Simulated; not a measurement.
# How long does r²SCAN take for MgNHS?

MgNHS has 4 atoms, and is taken here as neutral and with spin multiplicity 1. A run at the r²SCAN-D4/def2-SVP level (55 basis functions) took 3.3 s, on 1 thread of an Intel Xeon at 2.5 GHz (Skylake/Cascade Lake). Every run below took under ten seconds.

Neighbour distances: Mg–S 3.05 Å, N–S 1.53 Å, Mg–N 1.93 Å, Mg–H 1.60 Å. Single points, run with an electronic-structure code. Each one ran with 1 thread of an Intel Xeon at 2.5 GHz (Skylake/Cascade Lake).
- r²SCAN-D4 (def2-SVP, 55 functions; no search from other starts): 3.3 s; energy −653.19518 hartree
- HF (STO-3G, 24 functions): 0.37 s; energy −644.50106 hartree

No ratio is drawn from the two times, since the runs differ in settings.

The r²SCAN-D4/def2-SVP run was launched with `dft run input.yaml --threads 1 --pin off --max-ram 2610MiB --events-out events.jsonl --progress --plain --runs-dir runs`.

Each time is the wall time of a single run on a shared host, where other jobs can slow it. The times of the program are those of a development build of December 2026. Unless noted, its times include a search for a lower state from other starts. Results belong to these settings; their convergence is not shown here.
